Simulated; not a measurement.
# The cost of calculations on CHAlO2

CHAlO2 has 5 atoms, and is taken here as neutral and with spin multiplicity 1. A run at the r²SCAN-D4/def2-SVP level (65 basis functions) finished in 0.66 s, on 1 thread of an AMD EPYC 9R45 (Zen 5). Every run below took under ten seconds.

Neighbour distances: Al–O 1.58 Å, Al–C 2.08 Å, C–O 1.12 Å, Al–H 1.52 Å. Single points, run with an electronic-structure code. Hardware for each run: 1 thread of an AMD EPYC 9R45 (Zen 5).
- r²SCAN-D4 (def2-SVP, 65 functions; no search from other starts): 0.66 s; energy −431.20440 hartree, HOMO–LUMO gap 3.05 eV
- HF (STO-3G, 25 functions): 0.08 s; energy −424.56574 hartree

No ratio is drawn from the two times, since the runs differ in settings.

The r²SCAN-D4/def2-SVP run was launched with `dft run input.yaml --threads 1 --pin off --max-ram 2610MiB --events-out events.jsonl --progress --plain --runs-dir runs`.

Times are wall-clock times, each measured once on a host shared with other jobs, which makes it rough. The program was a development build of December 2026, and later builds may differ in speed. Unless noted, its times include a search for a lower state from other starts. Results belong to these settings; their convergence is not shown here.
